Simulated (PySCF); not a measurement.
# How long does PBE0 take for C6H9N?

C6H9N (SMILES CC(C)C=CC#N) has 16 atoms, and is taken here as neutral and with spin multiplicity 1. An NMR calculation at the PBE0/pcSseg-1 level (164 basis functions) finished in 18 s in PySCF, on 1 thread of an Arm Neoverse V1.

Neighbour distances: C–N 1.15 Å, C–C 1.33 to 1.53 Å, C–H 1.08 to 1.10 Å. NMR calculations with field gradients, run with PySCF 2.14.0 (with in-house routines). Settings: density fitting. Each one ran with 1 thread of an Arm Neoverse V1.

| Method | Basis | Mean C shielding (ppm) | Mean H shielding (ppm) | HOMO–LUMO gap (eV) | Wall time | Notes |
| --- | --- | --- | --- | --- | --- | --- |
| OPBE | def2-SVPD (212 functions) | 121.3 | 29.48 | 4.61 | 43 s | also a triplet excitation |
| PBE0 | pcSseg-1 (164 functions) | 105.7 | 29.37 | 6.64 | 18 s |  |

No ratio is drawn from the two times, since the runs differ in settings.

Times are wall-clock times, each measured once on a host shared with other jobs, which makes it rough. Results belong to these settings; their convergence is not shown here.
